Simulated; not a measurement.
# C4H3Cl2FO at 3 levels of theory: results, times and hardware

C4H3Cl2FO (SMILES O=CC(=CF)C(Cl)Cl) has 11 atoms, and is taken here as neutral and with spin multiplicity 1. A run at the CCSD(T)/def2-SVP level (135 basis functions) needed 28 s, on 4 threads of an Arm Neoverse V1. Every run below took under a minute.

Neighbour distances include: C–Cl 1.80 Å, C–F 1.32 Å, C–O 1.21 Å, C–C 1.35 to 1.49 Å. Single points, run with an electronic-structure code. Hardware for each run: 4 threads of an Arm Neoverse V1.

| Method | Basis | Energy (hartree) | Correlation energy (hartree) | Wall time | Notes |
| --- | --- | --- | --- | --- | --- |
| MP2 | def2-TZVPP (312 functions) | −1248.11384 | −1.48617 | 10 s | 16 frozen orbitals |
| CCSD(T) | def2-SVP (135 functions) | −1247.16528 | −1.24295 | 28 s | 16 frozen orbitals |

No ratio is drawn from the two times, since the runs differ in settings.

Another geometry was used too. Neighbour distances include: C–Cl 1.78 to 1.79 Å, C–F 1.32 Å, C–O 1.20 Å, C–C 1.34 to 1.49 Å. Single point, run with an electronic-structure code. Settings: def2-SVP (135 functions); no search from other starts. r²SCAN-D4 took 1.7 s on 4 threads of an Arm Neoverse V1. Result: energy −1248.89348 hartree.

The CCSD(T)/def2-SVP run was launched with `dft run input.yaml --threads 4 --pin off --max-ram 7830MiB --events-out events.jsonl --progress --plain --runs-dir runs`.

Times are wall-clock times, each measured once on a shared host, where other jobs can slow it. The program was a development build of December 2026, and later builds may differ in speed. Unless noted, its times include a search for a lower state from other starts. The results hold for the settings shown, and need not be converged.
